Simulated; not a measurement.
Timings for LiInH2OCl: HF and r²SCAN

LiInH2OCl has 6 atoms, and is taken here with a charge of +1 and with spin multiplicity 1. A run at the r²SCAN-D4/def2-SVP level (77 basis functions) needed 2.6 s, on 1 thread of an Arm Neoverse V1. Every run below took under ten seconds.

Neighbour distances include: In–Cl 2.82 Å, In–O 2.32 Å, Li–O 1.66 Å, Cl–H 1.27 Å. Single points, computed with an electronic-structure code. Hardware for each run: 1 thread of an Arm Neoverse V1.

Method     Basis                    Energy (hartree)  Wall time  Notes
r²SCAN-D4  def2-SVP (77 functions)  −733.95428        2.6 s      no search from other starts; core potential
HF         STO-3G (48 functions)    −6219.71089       0.62 s

No cost ratio is given, since the runs differ in settings.

The r²SCAN-D4/def2-SVP run was launched with:
    dft run input.yaml --threads 1 --pin off --max-ram 2610MiB --events-out events.jsonl --progress --plain --runs-dir runs

Times are wall-clock times, each measured once on a host shared with other jobs, which makes it rough. The times of the program are those of a development build of December 2026. Unless noted, its times include a search for a lower state from other starts. Results belong to these settings; their convergence is not shown here.
